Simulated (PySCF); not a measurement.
How long does B3LYP take for GdH2OF3?

GdH2OF3 has 7 atoms, and is taken here as neutral and with spin multiplicity 1. A run at the B3LYP level (99 basis functions) finished in 4.6 s in PySCF, on 2 threads of an Arm Neoverse V1, building on an earlier run.

Neighbour distances: Gd–F 2.05 Å, Gd–O 2.44 Å, O–H 0.97 Å. Single points with forces, run with PySCF 2.14.0. Settings: Gd lcecp-1-SVP with ECP53, F def2-SVP, O def2-SVP, H def2-SVP (99 functions); density fitting; 7 f electrons in the core, outside the multiplicity; started from an earlier run.

Method     Energy (hartree)  HOMO–LUMO gap (eV)  Dipole (D)  Wall time  Hardware
revPBE     −411.76480        5.49                6.53        32 s       2 threads, Intel Xeon at 2.5 GHz (Skylake/Cascade Lake)
r²SCAN     −411.70635        6.63                6.67        6.7 s      2 threads, Arm Neoverse V1
B3LYP      −411.87021        7.52                6.71        4.6 s      2 threads, Arm Neoverse V1
CAM-B3LYP  −411.73153        10.39               6.79        6.1 s      2 threads, Arm Neoverse V1
TPSSh      −411.83243        6.88                6.66        7.0 s      2 threads, Arm Neoverse V1

No ratio to revPBE is drawn for the higher levels, since the runs differ in hardware.

The B3LYP run was launched with:
    OMP_NUM_THREADS=2 python run.py

Each time is the wall time of a single run on a host shared with other jobs, which makes it rough. Results belong to these settings; their convergence is not shown here.
